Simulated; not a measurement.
# How long does CCSD(T) take for C6H12O?

C6H12O has 19 atoms, and is taken here with a charge of +1 and with spin multiplicity 2. A run at the CCSD(T)/def2-TZVPP level (385 basis functions) took 4.0 min, on one NVIDIA H100 GPU and 2 threads of an AMD EPYC 7R13 (Zen 3). Every run below took under five minutes.

Neighbour distances: C–O 1.21 Å, C–C 1.51 to 1.53 Å, C–H 1.09 to 1.10 Å. Single points, run with an electronic-structure code. Settings: unrestricted. Hardware for each run: one NVIDIA H100 GPU and 2 threads of an AMD EPYC 7R13 (Zen 3).

| Method | Basis | Energy (hartree) | Correlation energy (hartree) | Wall time | Notes |
| --- | --- | --- | --- | --- | --- |
| PBE-D4 | def2-TZVPP (385 functions) | −310.48903 | – | 9.0 s |  |
| r²SCAN-D4 | def2-TZVPP (385 functions) | −310.70561 | – | 9.5 s |  |
| B3LYP-D4 | def2-TZVPP (385 functions) | −310.91122 | – | 7.5 s |  |
| PBE0-D4 | def2-TZVPP (385 functions) | −310.51912 | – | 6.0 s |  |
| ωB97M-V | def2-TZVPP (385 functions) | −310.72217 | – | 11 s |  |
| B2PLYP | def2-TZVPP (385 functions) | −310.59922 | – | 8.0 s | 7 frozen orbitals |
| MP2 | def2-QZVPP (759 functions) | −310.18244 | −1.27658 | 16 s | 7 frozen orbitals |
| CCSD(T) | def2-TZVPP (385 functions) | −310.22247 | −1.33113 | 4.0 min | 7 frozen orbitals |

No ratio to PBE-D4/def2-TZVPP is drawn for the higher levels, because of different settings or searches for a lower state.

The CCSD(T)/def2-TZVPP run was launched with `dft run in.yaml --threads 2 --pin off --events-out ev --progress --plain --max-ram 32768MiB --backend cuda --devices 0, --max-vram 18GiB`.

Times are wall-clock times, each measured once on a host shared with other jobs, which makes it rough. Other jobs may have used the GPU too. The times of the program are those of a development build of December 2026. Unless noted, its times include a search for a lower state from other starts. Results belong to these settings; their convergence is not shown here.
